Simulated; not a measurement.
What PBE and CCSD(T) cost for C3H8AsB

C3H8AsB (SMILES C[AsH]B1CC1) has 13 atoms, and is taken here as neutral and with spin multiplicity 1. A run at the CCSD(T)/def2-TZVPP level (284 basis functions) needed 7.0 s, on one NVIDIA H100 GPU and 2 threads of an AMD EPYC 7R13 (Zen 3). Every run below took under ten seconds.

Neighbour distances include: C–As 1.97 Å, B–As 1.96 Å, C–C 1.53 Å, B–C 1.53 Å. Single points, computed with an electronic-structure code. Hardware for each run: one NVIDIA H100 GPU and 2 threads of an AMD EPYC 7R13 (Zen 3).

Method     Basis                       Energy (hartree)  Correlation energy (hartree)  HOMO–LUMO gap (eV)  Dipole (D)  Wall time  Notes
PBE-D4     def2-TZVPP (284 functions)  −2379.32449       –                             3.61                0.95        2.0 s      also forces
r²SCAN-D4  def2-TZVPP (284 functions)  −2379.76502       –                             4.12                1.03        3.0 s      also forces
B3LYP-D4   def2-TZVPP (284 functions)  −2379.93222       –                             5.20                0.94        4.0 s      also forces
PBE0-D4    def2-TZVPP (284 functions)  −2379.41691       –                             5.57                –           2.1 s
ωB97X-V    def2-TZVPP (284 functions)  −2379.61851       –                             9.92                –           7.0 s
B2PLYP     def2-TZVPP (284 functions)  −2379.34546       –                             –                   –           4.3 s      13 frozen orbitals
MP2        def2-QZVPP (557 functions)  −2378.40041       −1.20340                      –                   –           6.5 s      13 frozen orbitals
CCSD(T)    def2-TZVPP (284 functions)  −2378.11217       −0.96655                      –                   –           7.0 s      13 frozen orbitals

No ratio to PBE-D4/def2-TZVPP is drawn for the higher levels, because of different settings or a GPU on a shared host.

The CCSD(T)/def2-TZVPP run was launched with:
    dft run in.yaml --threads 2 --pin off --events-out ev --progress --plain --max-ram 22528MiB --backend cuda --devices 0, --max-vram 18GiB

Each time is the wall time of a single run on a shared host, where other jobs can slow it. Other jobs may have used the GPU too. The times of the program are those of a development build of December 2026. Unless noted, its times include a search for a lower state from other starts. Results belong to these settings; their convergence is not shown here.
